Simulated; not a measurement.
How long does CCSD(T) take for C3H2Se?

C3H2Se (SMILES C#CC=[Se]) has 6 atoms, and is taken here as neutral and with spin multiplicity 1. A run at the CCSD(T)/def2-TZVPP level (169 basis functions) needed 57 s, on 2 threads of an Arm Neoverse V1.

Neighbour distances: C–Se 1.76 Å, C–C 1.21 to 1.40 Å, C–H 1.06 to 1.09 Å. Single points, run with an electronic-structure code. Each run used 2 threads of an Arm Neoverse V1.

Method      Basis                       Energy (hartree)  Correlation energy (hartree)  HOMO–LUMO gap (eV)  Dipole (D)  Wall time  Notes
LDA         def2-TZVPP (169 functions)  −2512.52315       –                             1.25                –           1.3 s
BLYP-D4     def2-TZVPP (169 functions)  −2517.03012       –                             1.31                –           2.4 s
B97M-V      def2-TZVPP (169 functions)  −2516.58040       –                             1.82                –           9.5 s
r²SCAN-D4   def2-TZVPP (169 functions)  −2516.93287       –                             1.57                2.16        4.7 s      also forces
HSE06-D4    def2-TZVPP (169 functions)  −2516.58372       –                             2.49                –           3.0 s
PBE0-D4     def2-TZVPP (169 functions)  −2516.58700       –                             3.26                –           2.7 s
r²SCANh-D4  def2-TZVPP (169 functions)  −2516.92124       –                             2.30                –           5.5 s
PBE-QIDH    def2-TZVPP (169 functions)  −2516.24233       –                             –                   –           4.5 s      12 frozen orbitals
MP2         def2-QZVPP (320 functions)  −2515.65728       −1.05651                      –                   –           21 s       12 frozen orbitals
RPA@PBE     def2-TZVPP (169 functions)  −2515.62270       −1.12025                      –                   –           6.0 s      12 frozen orbitals
CCSD(T)     def2-TZVPP (169 functions)  −2515.32396       −0.77510                      –                   –           57 s       12 frozen orbitals

At the same numerical settings on the same kind of machine, PBE-QIDH/def2-TZVPP took about 3.5 times as long as LDA/def2-TZVPP, RPA@PBE/def2-TZVPP about 4.6 times and CCSD(T)/def2-TZVPP about 44 times. No ratio to LDA/def2-TZVPP is drawn for r²SCAN-D4/def2-TZVPP or MP2/def2-QZVPP, since the runs differ in settings.

The CCSD(T)/def2-TZVPP run was launched with:
    dft run in.yaml --threads 2 --pin off --events-out ev --progress --plain --max-ram 4352MiB

Each time is the wall time of a single run on a shared host, where other jobs can slow it. The times of the program are those of a development build of December 2026. Unless noted, its times include a search for a lower state from other starts. Results belong to these settings; their convergence is not shown here.
